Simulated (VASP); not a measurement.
# What revPBE and r²SCAN cost for CaGaSnH

The system is a periodic cell of composition CaGaSnH. A run at the r²SCAN level (4 atoms, 5×5×4 shifted k mesh) finished in 4.6 min in VASP, with 1 MPI rank on an Intel Xeon. Every run below took under five minutes.

Cell: 4 atoms, edges of 4.397, 4.448 and 5.279 Å, angles of 93.4°, 90.5° and 59.7°, 22.25 Å³ per atom. Single points with forces and stress, computed with VASP 6.6.1. Settings: a 5×5×4 shifted k mesh; no spin polarisation. Each one ran with 1 MPI rank on an Intel Xeon.

| Method | Basis | Gap (eV) | Pressure (GPa) | Largest force (eV/Å) | Wall time | Notes |
| --- | --- | --- | --- | --- | --- | --- |
| revPBE | PAW (Ca_sv, Ga_d, H, Sn_d), 500 eV | 0.06 | −1.0 | 0.632 | 60 s | also fields on a grid |
| r²SCAN | PAW (Ca_sv, Ga_d, H, Sn_d), 550 eV | 0.28 | −3.5 | 0.695 | 4.6 min |  |

No ratio is drawn from the two times, since the runs differ in settings. The forces show that the atoms are well away from equilibrium. The time of r²SCAN includes a first step with PBE, which took 81 s.

Each step of the r²SCAN run was launched with `mpirun -np 1 vasp_std > vasp.out`.

Times are wall-clock times, each measured once on a host shared with other jobs, which makes it rough. Gaps are read on the k mesh, which can miss the band edges. Results belong to these settings; their convergence is not shown here.
